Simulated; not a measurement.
# C2H8AlO2: results and run times by method

C2H8AlO2 (SMILES C[CH2][Al]([OH])[OH2+]) has 13 atoms, and is taken here with a charge of +1 and with spin multiplicity 1. A run at the CCSD(T)/def2-SVP level (114 basis functions) finished in 12 s, on 2 threads of an Arm Neoverse V1. Every run below took under a minute.

Neighbour distances include: Al–O 1.68 to 1.91 Å, Al–C 1.94 Å, C–C 1.55 Å, O–H 0.97 to 0.98 Å. Single points, run with an electronic-structure code. Each one ran with 2 threads of an Arm Neoverse V1.

| Method | Basis | Energy (hartree) | Correlation energy (hartree) | HOMO–LUMO gap (eV) | Wall time | Notes |
| --- | --- | --- | --- | --- | --- | --- |
| PBE0 | def2-SVPD (174 functions) | −473.14770 | – | 7.24 | 6.0 s | also forces |
| MP2 | def2-TZVPP (278 functions) | −472.93062 | −0.91059 | – | 7.2 s | 9 frozen orbitals |
| CCSD(T) | def2-SVP (114 functions) | −472.44816 | −0.79145 | – | 12 s | 9 frozen orbitals |

No ratio to PBE0/def2-SVPD is drawn for MP2/def2-TZVPP or CCSD(T)/def2-SVP, since the runs differ in settings.

Another geometry was used too. Neighbour distances include: Al–O 1.63 to 1.88 Å, Al–C 1.99 Å, C–C 1.54 Å, O–H 0.95 to 0.97 Å. Single point, computed with an electronic-structure code. Settings: def2-SVP (114 functions); no search from other starts. r²SCAN-D4 took 2.2 s on 2 threads of an Arm Neoverse V1. Result: energy −473.34331 hartree.

The CCSD(T)/def2-SVP run was launched with `dft run input.yaml --threads 2 --pin off --max-ram 4350MiB --events-out events.jsonl --progress --plain --runs-dir runs`.

Times are wall-clock times, each measured once on a shared host, where other jobs can slow it. The times of the program are those of a development build of December 2026. Unless noted, its times include a search for a lower state from other starts. Results belong to these settings; their convergence is not shown here.
